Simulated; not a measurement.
CBeSi at 2 levels of theory: results, times and hardware

CBeSi (SMILES [Be][Si]#[C+]) has 3 atoms, and is taken here with a charge of +1 and with spin multiplicity 2. A run at the r²SCAN-D4/def2-SVP level (41 basis functions) needed 3.3 s, on 1 thread of an Intel Xeon at 2.5 GHz (Skylake/Cascade Lake). Every run below took under ten seconds.

Neighbour distances: Si–C 1.73 Å, Be–Si 2.11 Å. Single points, computed with an electronic-structure code. Settings: unrestricted. Hardware for each run: 1 thread of an Intel Xeon at 2.5 GHz (Skylake/Cascade Lake).

Method     Basis                    Energy (hartree)  Wall time  Notes
r²SCAN-D4  def2-SVP (41 functions)  −341.55737        3.3 s      no search from other starts
HF         STO-3G (19 functions)    −337.02621        2.3 s

No cost ratio is given, since the runs differ in settings. ⟨S²⟩ of the unrestricted determinant reaches 2.48, against 0.75 for a pure spin state.

The r²SCAN-D4/def2-SVP run was launched with:
    dft run input.yaml --threads 1 --pin off --max-ram 2610MiB --events-out events.jsonl --progress --plain --runs-dir runs

Each time is the wall time of a single run on a host shared with other jobs, which makes it rough. The times of the program are those of a development build of December 2026. Unless noted, its times include a search for a lower state from other starts. Results belong to these settings; their convergence is not shown here.
